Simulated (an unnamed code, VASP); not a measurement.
# How long does r²SCAN take for YPO4?

The system is a crystal of composition YPO4. A relaxation of cell and atoms at the r²SCAN+rVV10 level (6 atoms, 6×6×8 k mesh) took 27 min in VASP, with 1 MPI rank on an Intel Xeon.

Starting cell: 6 atoms, space group Cmmm, edges of 4.716, 4.716 and 2.910 Å, angles of 90°, 90° and 93.2°, 10.77 Å³ per atom. Relaxation of cell and atoms, computed with VASP 6.6.1. Settings: plane waves to 660 eV with PAW (O, P, Y_sv); a 6×6×8 k mesh; no spin polarisation. r²SCAN+rVV10 took 27 min with 1 MPI rank on an Intel Xeon. Result: relaxed volume 10.72 Å³/atom, gap 1.44 eV.

The time of r²SCAN+rVV10 includes a first relaxation with PBE, which took 5.7 min.

Starting cell: 12 atoms, space group Cmmm, edges of 5.106, 5.106 and 6.037 Å, angles of 90°, 90° and 91.9°, 13.11 Å³ per atom. Relaxation of cell and atoms, run with the unnamed code. Settings: plane waves to 420 eV with PAW; a 3×3×2 k mesh; no spin polarisation; PBE. Result: relaxed volume 11.14 Å³/atom, gap 0.86 eV.

Each step of the r²SCAN+rVV10 run was launched with `mpirun -np 1 vasp_std > vasp.out`.

Each time is the wall time of a single run on a shared host, where other jobs can slow it. The unnamed code was a development build of December 2026. Gaps are read on the k mesh, which can miss the band edges. The results hold for the settings shown, and need not be converged.
